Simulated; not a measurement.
# Timings for Ga2BHO: PBE0 and CCSD(T)

Ga2BHO has 5 atoms, and is taken here as neutral and with spin multiplicity 1. A run at the CCSD(T)/def2-TZVP level (164 basis functions) finished in 37 s, on 2 threads of an Intel Xeon Platinum 8488C (Sapphire Rapids). Every run below took under a minute.

Neighbour distances include: Ga–Ga 2.91 Å, Ga–O 1.98 to 2.30 Å, Ga–B 2.16 Å, B–O 1.33 Å. Single points, run with an electronic-structure code. Each one ran with 2 threads of an Intel Xeon Platinum 8488C (Sapphire Rapids).
- PBE0 (def2-TZVPD, 194 functions; also forces): 5.7 s; energy −3949.83508 hartree, HOMO–LUMO gap 3.11 eV, dipole 0.68 D
- CCSD(T) (def2-TZVP, 164 functions; 20 frozen orbitals): 37 s; energy −3947.47569 hartree, correlation energy −0.78292 hartree

No ratio is drawn from the two times, since the runs differ in settings.

The CCSD(T)/def2-TZVP run was launched with `dft run input.yaml --threads 2 --pin off --max-ram 4350MiB --events-out events.jsonl --progress --plain --runs-dir runs`.

Each time is the wall time of a single run on a shared host, where other jobs can slow it. The program was a development build of December 2026, and later builds may differ in speed. Unless noted, its times include a search for a lower state from other starts. The results hold for the settings shown, and need not be converged.
